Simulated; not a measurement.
# What PBE and CCSD(T) cost for CH7NOSi2

CH7NOSi2 (SMILES N[SiH2]C1O[SiH2]1) has 12 atoms, and is taken here as neutral and with spin multiplicity 1. A run at the CCSD(T)/def2-TZVPP level (275 basis functions) finished in 2.6 min, on 4 threads of an Arm Neoverse V2.

Neighbour distances include: Si–O 1.66 Å, Si–N 1.72 Å, Si–C 1.81 to 1.87 Å, C–O 1.50 Å. Single points, computed with an electronic-structure code. Each one ran with 4 threads of an Arm Neoverse V2.

| Method | Basis | Energy (hartree) | Correlation energy (hartree) | HOMO–LUMO gap (eV) | Dipole (D) | Wall time | Notes |
| --- | --- | --- | --- | --- | --- | --- | --- |
| PBE-D4 | def2-TZVPP (275 functions) | −750.88247 | – | 4.34 | 0.92 | 2.4 s | also forces |
| r²SCAN-D4 | def2-TZVPP (275 functions) | −751.23627 | – | 4.89 | 0.97 | 4.9 s | also forces |
| B3LYP-D4 | def2-TZVPP (275 functions) | −751.44022 | – | 6.05 | 1.07 | 4.7 s | also forces |
| PBE0-D4 | def2-TZVPP (275 functions) | −750.94595 | – | 6.49 | – | 3.0 s |  |
| ωB97X-V | def2-TZVPP (275 functions) | −751.23284 | – | 10.87 | – | 8.0 s |  |
| B2PLYP | def2-TZVPP (275 functions) | −751.00750 | – | – | – | 5.5 s | 13 frozen orbitals |
| MP2 | def2-QZVPP (521 functions) | −750.17283 | −0.92516 | – | – | 21 s | 13 frozen orbitals |
| CCSD(T) | def2-TZVPP (275 functions) | −750.16252 | −0.94185 | – | – | 2.6 min | 13 frozen orbitals |

At the same numerical settings on the same kind of machine, r²SCAN-D4/def2-TZVPP took about 2.1 times as long as PBE-D4/def2-TZVPP, and B3LYP-D4/def2-TZVPP about 2.0 times. No ratio to PBE-D4/def2-TZVPP is drawn for the other higher levels, since the runs differ in settings.

The CCSD(T)/def2-TZVPP run was launched with `dft run in.yaml --threads 4 --pin off --events-out ev --progress --plain --max-ram 10444MiB`.

Each time is the wall time of a single run on a host shared with other jobs, which makes it rough. The program was a development build of December 2026, and later builds may differ in speed. Unless noted, its times include a search for a lower state from other starts. Results belong to these settings; their convergence is not shown here.
